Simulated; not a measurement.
V5H17O21 at 2 levels of theory: results, times and hardware

V5H17O21 has 43 atoms, and is taken here as neutral and with spin multiplicity 3, which need not be its ground state. A run at the PBE0-D4/def2-SVP level (534 basis functions) took 25 s, on one NVIDIA H100 GPU and 2 threads of an AMD EPYC 7R13 (Zen 3).

Neighbour distances: V–V 3.42 Å, V–O 1.60 to 1.89 Å, O–H 0.97 to 1.06 Å. No bond of normal length joins its 5 pieces, which come within 1.42 Å. Single points, computed with an electronic-structure code. Settings: def2-SVP (534 functions); unrestricted; no search from other starts; density fitting. Hardware for each run: one NVIDIA H100 GPU and 2 threads of an AMD EPYC 7R13 (Zen 3).

Method   Energy (hartree)  Wall time  Notes
PBE-D4   −6306.46871       17 s       started from an earlier run
PBE0-D4  −6306.18146       25 s

No ratio is drawn from the two times, since the runs differ in settings.

The PBE0-D4 run was launched with:
    dft run in.yaml --threads 2 --pin off --events-out ev --progress --plain --max-ram 22528MiB --backend cuda --devices 0, --max-vram 18GiB

Times are wall-clock times, each measured once on a shared host, where other jobs can slow it. Other jobs may have used the GPU too. The times of the program are those of a development build of December 2026. Results belong to these settings; their convergence is not shown here.
